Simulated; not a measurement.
# What PBE and B2GP-PLYP cost for NO2

NO2 has 3 atoms, and is taken here with a charge of −2 and with spin multiplicity 2. A run at the B2GP-PLYP/def2-SVP level (42 basis functions) needed 0.85 s, on 2 threads of an AMD EPYC 7R13 (Zen 3).

Neighbour distances: N–O 1.25 Å. Single points, run with an electronic-structure code. Settings: unrestricted. Each one ran with 2 threads of an AMD EPYC 7R13 (Zen 3).

| Method | Basis | Energy (hartree) | Wall time | Notes |
| --- | --- | --- | --- | --- |
| PBE | aug-cc-pVDZ (69 functions) | −204.75878 | 2.8 s |  |
| B2GP-PLYP | def2-SVP (42 functions) | −204.34740 | 0.85 s | 3 frozen orbitals; density fitting |

No ratio is drawn from the two times, since the runs differ in settings.

Another geometry was used too. Neighbour distances: N–O 1.16 to 1.30 Å. The geometry need not be a minimum. Single point with forces, computed with an electronic-structure code. Settings: def2-SVP (42 functions); unrestricted. revPBE0 took 0.55 s on 2 threads of an AMD EPYC 7R13 (Zen 3). Result: energy −204.45355 hartree.

The B2GP-PLYP/def2-SVP run was launched with `dft run in.yaml --threads 2 --pin off --events-out ev --progress --plain --max-ram 32768MiB --backend cpu`.

Each time is the wall time of a single run on a shared host, where other jobs can slow it. The program was a development build of December 2026, and later builds may differ in speed. Unless noted, its times include a search for a lower state from other starts. Results belong to these settings; their convergence is not shown here.
